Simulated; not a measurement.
# C3H6FNSi: results and run times by method

C3H6FNSi (SMILES C#CCN[SiH2]F) has 12 atoms, and is taken here as neutral and with spin multiplicity 1. A run at the CCSD(T)/def2-SVP level (118 basis functions) needed 20 s, on 2 threads of an Arm Neoverse V2. Every run below took under a minute.

Neighbour distances include: Si–F 1.63 Å, Si–N 1.71 Å, C–N 1.45 Å, C–C 1.21 to 1.46 Å. Single points, run with an electronic-structure code. Each one ran with 2 threads of an Arm Neoverse V2.

| Method | Basis | Energy (hartree) | Correlation energy (hartree) | Wall time | Notes |
| --- | --- | --- | --- | --- | --- |
| MP2 | def2-TZVPP (281 functions) | −561.11494 | −1.05198 | 9.3 s | 10 frozen orbitals |
| CCSD(T) | def2-SVP (118 functions) | −560.54221 | −0.91227 | 20 s | 10 frozen orbitals |

No cost ratio is given, since the runs differ in settings.

Another geometry was used too. Neighbour distances include: Si–F 1.61 Å, Si–N 1.71 Å, C–N 1.45 Å, C–C 1.20 to 1.45 Å. Single point, computed with an electronic-structure code. Settings: def2-SVP (118 functions); no search from other starts. r²SCAN-D4 took 2.2 s on 2 threads of an Arm Neoverse V2. Result: energy −561.53840 hartree.

The CCSD(T)/def2-SVP run was launched with `dft run input.yaml --threads 2 --pin off --max-ram 4350MiB --events-out events.jsonl --progress --plain --runs-dir runs`.

Times are wall-clock times, each measured once on a shared host, where other jobs can slow it. The times of the program are those of a development build of December 2026. Unless noted, its times include a search for a lower state from other starts. The results hold for the settings shown, and need not be converged.
